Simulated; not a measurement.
How long does CCSD(T) take for C2H10N2Si?

C2H10N2Si (SMILES CN[SiH2]CN) has 15 atoms, and is taken here as neutral and with spin multiplicity 1. A run at the CCSD(T)/def2-TZVPP level (306 basis functions) took 20 min, on 4 threads of an Arm Neoverse V1.

Neighbour distances include: Si–N 1.72 Å, Si–C 1.88 Å, C–N 1.45 to 1.46 Å, Si–H 1.49 Å. Single points, run with an electronic-structure code. Hardware for each run: 4 threads of an Arm Neoverse V1.

Method     Basis                       Energy (hartree)  Correlation energy (hartree)  HOMO–LUMO gap (eV)  Dipole (D)  Wall time  Notes
PBE-D4     def2-TZVPP (306 functions)  −480.92800        –                             4.87                1.56        4.0 s      also forces
r²SCAN-D4  def2-TZVPP (306 functions)  −481.18356        –                             5.67                1.57        8.0 s      also forces
PBE0-D4    def2-TZVPP (306 functions)  −480.98101        –                             7.08                –           4.8 s
ωB97M-V    def2-TZVPP (306 functions)  −481.20391        –                             10.92               1.54        19 s       also forces
ωB97X-V    def2-TZVPP (306 functions)  −481.22214        –                             11.42               –           12 s
B2PLYP     def2-TZVPP (306 functions)  −481.03467        –                             –                   –           9.5 s      9 frozen orbitals
MP2        def2-QZVPP (598 functions)  −480.47690        −0.97095                      –                   –           44 s       9 frozen orbitals
CCSD(T)    def2-TZVPP (306 functions)  −480.48696        −0.99982                      –                   –           20 min     9 frozen orbitals

On like hardware and at like settings, r²SCAN-D4/def2-TZVPP took about 2.0 times as long as PBE-D4/def2-TZVPP, and ωB97M-V/def2-TZVPP about 4.7 times. No ratio to PBE-D4/def2-TZVPP is drawn for the other higher levels, since the runs differ in settings.

The CCSD(T)/def2-TZVPP run was launched with:
    dft run in.yaml --threads 4 --pin off --events-out ev --progress --plain --max-ram 10444MiB

Each time is the wall time of a single run on a shared host, where other jobs can slow it. The program was a development build of December 2026, and later builds may differ in speed. Unless noted, its times include a search for a lower state from other starts. The results hold for the settings shown, and need not be converged.
